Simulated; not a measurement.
# C16H10 at 2 levels of theory: results, times and hardware

C16H10 has 26 atoms, and is taken here with a charge of +1 and with spin multiplicity 2. A run at the PBE0-D4/def2-SVP level (274 basis functions) took 29 s, on 4 threads of an Arm Neoverse V1. Every run below took under a minute.

Neighbour distances: C–C 1.37 to 1.47 Å, C–H 1.10 Å. Single points, computed with an electronic-structure code. Settings: def2-SVP (274 functions); unrestricted; no search from other starts. Each one ran with 4 threads of an Arm Neoverse V1.
- PBE-D4 (started from an earlier run): 12 s; energy −614.26765 hartree
- PBE0-D4: 29 s; energy −614.30932 hartree

No cost ratio is given, since the runs differ in settings.

The PBE0-D4 run was launched with `dft run in.yaml --threads 4 --pin off --events-out ev --progress --plain --max-ram 6963MiB`.

Times are wall-clock times, each measured once on a shared host, where other jobs can slow it. The times of the program are those of a development build of December 2026. The results hold for the settings shown, and need not be converged.
